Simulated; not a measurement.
# How long does CCSD(T) take for ZnAlNF?

ZnAlNF (SMILES [F][Al]1[N-][Zn]1) has 4 atoms, and is taken here with a charge of −1 and with spin multiplicity 1. A run at the CCSD(T)/def2-SVPD level (101 basis functions) took 30 s, on 1 thread of an Intel Xeon Platinum 8259CL (Cascade Lake). Every run below took under a minute.

Neighbour distances: Zn–Al 2.66 Å, Zn–N 1.91 Å, Al–F 1.71 Å, Al–N 1.71 Å. Single points, run with an electronic-structure code. Each run used 1 thread of an Intel Xeon Platinum 8259CL (Cascade Lake).
- MP2 (def2-TZVPPD, 192 functions; 12 frozen orbitals): 11 s; energy −2175.10608 hartree, correlation energy −1.41431 hartree
- CCSD(T) (def2-SVPD, 101 functions; 12 frozen orbitals): 30 s; energy −2174.04092 hartree, correlation energy −0.85954 hartree

No ratio is drawn from the two times, since the runs differ in settings.

Another geometry was used too. Neighbour distances: Zn–Al 2.53 Å, Zn–N 1.86 Å, Al–F 1.79 Å, Al–N 1.73 Å. Single point, computed with an electronic-structure code. Settings: def2-SVPD (101 functions); no search from other starts. r²SCAN-D4 took 3.6 s on 1 thread of an Intel Xeon Platinum 8259CL (Cascade Lake). Result: energy −2175.93242 hartree.

The CCSD(T)/def2-SVPD run was launched with `dft run input.yaml --threads 1 --pin off --max-ram 2610MiB --events-out events.jsonl --progress --plain --runs-dir runs`.

Times are wall-clock times, each measured once on a shared host, where other jobs can slow it. The times of the program are those of a development build of December 2026. Unless noted, its times include a search for a lower state from other starts. Results belong to these settings; their convergence is not shown here.
